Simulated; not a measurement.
Timings for SnGeNH: HF and r²SCAN

SnGeNH (SMILES [NH]=[Ge]=[Sn]) has 4 atoms, and is taken here as neutral and with spin multiplicity 3, which need not be its ground state. A run at the r²SCAN-D4/def2-SVP level (77 basis functions) needed 4.8 s, on 1 thread of an Arm Neoverse V1.

Neighbour distances: Sn–Ge 2.51 Å, Ge–N 1.65 Å, N–H 1.00 Å. Single points, run with an electronic-structure code. Settings: unrestricted. Each run used 1 thread of an Arm Neoverse V1.

Method     Basis                    Energy (hartree)  Wall time  Notes
r²SCAN-D4  def2-SVP (77 functions)  −2346.35135       4.8 s      no search from other starts; core potential
HF         STO-3G (51 functions)    −8069.26513       15 s

No cost ratio is given, since the runs differ in settings. ⟨S²⟩ of the unrestricted determinant reaches 2.46, against 2.00 for a pure spin state.

The r²SCAN-D4/def2-SVP run was launched with:
    dft run input.yaml --threads 1 --pin off --max-ram 2610MiB --events-out events.jsonl --progress --plain --runs-dir runs

Each time is the wall time of a single run on a shared host, where other jobs can slow it. The times of the program are those of a development build of December 2026. Unless noted, its times include a search for a lower state from other starts. Results belong to these settings; their convergence is not shown here.
